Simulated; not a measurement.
How long does CCSD(T) take for Mg4Zn2?

Mg4Zn2 has 6 atoms, and is taken here with a charge of +1 and with spin multiplicity 2. A run at the CCSD(T)/def2-SVP level (134 basis functions) finished in 1.9 min, on 4 threads of an Intel Xeon 6975P-C (Granite Rapids), building on an earlier run. Every run below took under five minutes.

Neighbour distances: Zn–Zn 2.58 Å, Mg–Zn 2.73 to 2.92 Å, Mg–Mg 3.04 to 3.20 Å. Single points, computed with an electronic-structure code. Settings: unrestricted; no search from other starts. Each run used 4 threads of an Intel Xeon 6975P-C (Granite Rapids).

Method   Basis                      Energy (hartree)  Correlation energy (hartree)  Wall time  Notes
PBE      def2-TZVP (224 functions)  −4357.91104       –                             5.5 s      started from an earlier run; also forces
r²SCAN   def2-TZVP (224 functions)  −4358.78039       –                             15 s       started from an earlier run
HF       STO-3G (72 functions)      −4303.08573       –                             5.5 s
BHLYP    def2-TZVP (224 functions)  −4358.81026       –                             12 s       started from an earlier run
HSE06    def2-TZVP (224 functions)  −4357.98066       –                             11 s       started from an earlier run
PBE0     def2-TZVP (224 functions)  −4358.00311       –                             11 s       started from an earlier run
B2PLYP   def2-TZVP (224 functions)  −4358.03433       –                             15 s       22 frozen orbitals; started from an earlier run
MP2      def2-TZVP (224 functions)  −4355.44392       −1.62045                      19 s       22 frozen orbitals; started from an earlier run
CCSD(T)  def2-SVP (134 functions)   −4353.82592       −0.77229                      1.9 min    22 frozen orbitals; started from an earlier run

No ratio to PBE/def2-TZVP is drawn for the higher levels, since the runs differ in settings. ⟨S²⟩ of the unrestricted determinant reaches 5.02, against 0.75 for a pure spin state.

The CCSD(T)/def2-SVP run was launched with:
    dft run in.yaml --threads 4 --pin off --events-out ev --progress --plain --max-ram 4787MiB

Each time is the wall time of a single run on a shared host, where other jobs can slow it. The program was a development build of December 2026, and later builds may differ in speed. The results hold for the settings shown, and need not be converged.
